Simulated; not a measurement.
Timings for C5H6OS: r²SCAN, CCSD(T) and more

C5H6OS (SMILES Cc1csc(O)c1) has 13 atoms, and is taken here as neutral and with spin multiplicity 1. A run at the CCSD(T)/def2-SVP level (132 basis functions) needed 27 s, on 2 threads of an Arm Neoverse V2.

Neighbour distances include: C–S 1.74 Å, C–O 1.35 Å, C–C 1.37 to 1.50 Å, O–H 0.97 Å. Single points, computed with an electronic-structure code. Each one ran with 2 threads of an Arm Neoverse V2.

Method   Basis                       Energy (hartree)  Correlation energy (hartree)  Wall time  Notes
MP2      def2-TZVPP (312 functions)  −666.53555        −1.21939                      11 s       11 frozen orbitals
CCSD(T)  def2-SVP (132 functions)    −665.93989        −1.06929                      27 s       11 frozen orbitals

No cost ratio is given, since the runs differ in settings.

Another geometry was used too. Neighbour distances include: C–S 1.73 Å, C–O 1.35 Å, C–C 1.36 to 1.49 Å, O–H 0.96 Å. Single point, computed with an electronic-structure code. Settings: def2-SVP (132 functions); no search from other starts. r²SCAN-D4 took 2.5 s on 2 threads of an Arm Neoverse V2. Result: energy −667.04166 hartree, HOMO–LUMO gap 4.67 eV.

The CCSD(T)/def2-SVP run was launched with:
    dft run input.yaml --threads 2 --pin off --max-ram 5220MiB --events-out events.jsonl --progress --plain --runs-dir runs

Times are wall-clock times, each measured once on a shared host, where other jobs can slow it. The program was a development build of December 2026, and later builds may differ in speed. Unless noted, its times include a search for a lower state from other starts. The results hold for the settings shown, and need not be converged.
